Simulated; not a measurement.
# C4H8N2Si at 3 levels of theory: results, times and hardware

C4H8N2Si (SMILES NC1=C[SiH](N)C=C1) has 15 atoms, and is taken here as neutral and with spin multiplicity 1. A run at the CCSD(T)/def2-SVP level (142 basis functions) finished in 13 s, on 2 threads of an AMD EPYC 9R45 (Zen 5).

Neighbour distances include: Si–N 1.74 Å, Si–C 1.86 to 1.90 Å, C–N 1.38 Å, C–C 1.34 to 1.50 Å. Single points, run with an electronic-structure code. Each one ran with 2 threads of an AMD EPYC 9R45 (Zen 5).

| Method | Basis | Energy (hartree) | Correlation energy (hartree) | Wall time | Notes |
| --- | --- | --- | --- | --- | --- |
| MP2 | def2-TZVPP (340 functions) | −555.25636 | −1.17236 | 6.0 s | 11 frozen orbitals |
| CCSD(T) | def2-SVP (142 functions) | −554.72110 | −1.04661 | 13 s | 11 frozen orbitals |

No cost ratio is given, since the runs differ in settings.

Another geometry was used too. Neighbour distances include: Si–N 1.73 Å, Si–C 1.87 to 1.89 Å, C–N 1.38 Å, C–C 1.33 to 1.47 Å. Single point, computed with an electronic-structure code. Settings: def2-SVP (142 functions); no search from other starts. r²SCAN-D4 took 1.0 s on 2 threads of an AMD EPYC 9R45 (Zen 5). Result: energy −555.76845 hartree, HOMO–LUMO gap 2.96 eV.

The CCSD(T)/def2-SVP run was launched with `dft run input.yaml --threads 2 --pin off --max-ram 5220MiB --events-out events.jsonl --progress --plain --runs-dir runs`.

Times are wall-clock times, each measured once on a shared host, where other jobs can slow it. The program was a development build of December 2026, and later builds may differ in speed. Unless noted, its times include a search for a lower state from other starts. Results belong to these settings; their convergence is not shown here.
